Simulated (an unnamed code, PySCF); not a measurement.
# Timings for C3H4F2Se: r²SCAN, CCSD(T) and more

C3H4F2Se (SMILES FC1(F)CC[Se]1) has 10 atoms, and is taken here as neutral and with spin multiplicity 1. A run at the CCSD(T)/def2-SVP level (122 basis functions) took 32 s in the unnamed code, on 2 threads of an Arm Neoverse V2.

Neighbour distances: C–Se 2.00 Å, C–F 1.35 Å, C–C 1.53 to 1.54 Å, C–H 1.10 Å. Single points, computed with the unnamed code. Each one ran with 2 threads of an Arm Neoverse V2.

| Method | Basis | Energy (hartree) | Correlation energy (hartree) | Wall time | Notes |
| --- | --- | --- | --- | --- | --- |
| MP2 | def2-TZVPP (259 functions) | −2716.02124 | −1.26445 | 9.9 s | 14 frozen orbitals |
| CCSD(T) | def2-SVP (122 functions) | −2715.14565 | −1.07036 | 32 s | 14 frozen orbitals |

No ratio is drawn from the two times, since the runs differ in settings.

Another geometry was used too. Neighbour distances: C–Se 1.99 Å, C–F 1.35 Å, C–C 1.52 to 1.53 Å, C–H 1.09 Å. TDDFT calculation with polarisability, run with PySCF 2.14.0 (with in-house routines). Settings: def2-SVPD (179 functions); density fitting; PBE0 (6 singlets and 2 triplets). Result: lowest singlet excitation 3.95 eV, HOMO–LUMO gap 5.65 eV.

Neighbour distances: C–Se 1.99 Å, C–F 1.35 Å, C–C 1.52 to 1.53 Å, C–H 1.09 Å. Single point, computed with the unnamed code. Settings: def2-SVP (122 functions); no search from other starts. r²SCAN-D4 took 2.7 s on 2 threads of an Arm Neoverse V2. Result: energy −2717.25279 hartree.

The CCSD(T)/def2-SVP run was launched with `dft run input.yaml --threads 2 --pin off --max-ram 4350MiB --events-out events.jsonl --progress --plain --runs-dir runs`.

Each time is the wall time of a single run on a host shared with other jobs, which makes it rough. The unnamed code was a development build of December 2026, and later builds may differ in speed. Unless noted, its times include a search for a lower state from other starts. The results hold for the settings shown, and need not be converged.
